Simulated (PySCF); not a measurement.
# The cost of calculations on GeSi2NH7

GeSi2NH7 (SMILES [NH]1[SiH2][SiH2][GeH2]1) has 11 atoms, and is taken here as neutral and with spin multiplicity 1. An NMR calculation at the B3LYP/pcSseg-2 level (283 basis functions) needed 45 s in PySCF, on 1 thread of an Arm Neoverse V1.

Neighbour distances include: Ge–Si 2.40 Å, Ge–N 1.86 Å, Si–Si 2.36 Å, Si–N 1.75 Å. NMR calculations, computed with PySCF 2.14.0 (with in-house routines). Settings: pcSseg-2 (283 functions); density fitting. Hardware for each run: 1 thread of an Arm Neoverse V1.

| Method | Mean H shielding (ppm) | HOMO–LUMO gap (eV) | Wall time |
| --- | --- | --- | --- |
| BP86 | 26.61 | 4.51 | 52 s |
| PBE | 26.55 | 4.43 | 51 s |
| B3LYP | 27.02 | 6.08 | 45 s |
| B97-2 | 27.03 | 6.26 | 43 s |
| PBE0 | 26.86 | 6.49 | 44 s |

With matching settings and hardware, B3LYP took about 0.87 times as long as BP86. A ratio under one can come from fewer iterations or a quieter host. No ratio to BP86 is drawn for B97-2 or PBE0, because of possibly different loads on the hosts.

Each time is the wall time of a single run on a shared host, where other jobs can slow it. Results belong to these settings; their convergence is not shown here.
